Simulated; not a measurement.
# The cost of calculations on SiNH2BrF2

SiNH2BrF2 (SMILES N[Si](F)(F)Br) has 7 atoms, and is taken here as neutral and with spin multiplicity 3, which need not be its ground state. A run at the RPA@HSE06/def2-mTZVP level (121 basis functions) needed 31 s, on 4 threads of an Arm Neoverse V1. Every run below took under a minute.

Neighbour distances: Si–Br 2.19 Å, Si–F 1.58 Å, Si–N 1.67 Å, N–H 1.00 to 1.01 Å. Single points, run with an electronic-structure code. Settings: unrestricted. Each run used 4 threads of an Arm Neoverse V1.
- wPBEh (def2-SVP, 102 functions; also forces): 8.0 s; energy −3117.98358 hartree, dipole 1.64 D
- RPA@HSE06 (def2-mTZVP, 121 functions; 17 frozen orbitals): 31 s; energy −3117.07460 hartree, correlation energy −1.19395 hartree

No cost ratio is given, since the runs differ in settings.

The RPA@HSE06/def2-mTZVP run was launched with `dft run in.yaml --threads 4 --pin off --events-out ev --progress --plain --max-ram 10444MiB`.

Each time is the wall time of a single run on a shared host, where other jobs can slow it. The program was a development build of December 2026, and later builds may differ in speed. Unless noted, its times include a search for a lower state from other starts. The results hold for the settings shown, and need not be converged.
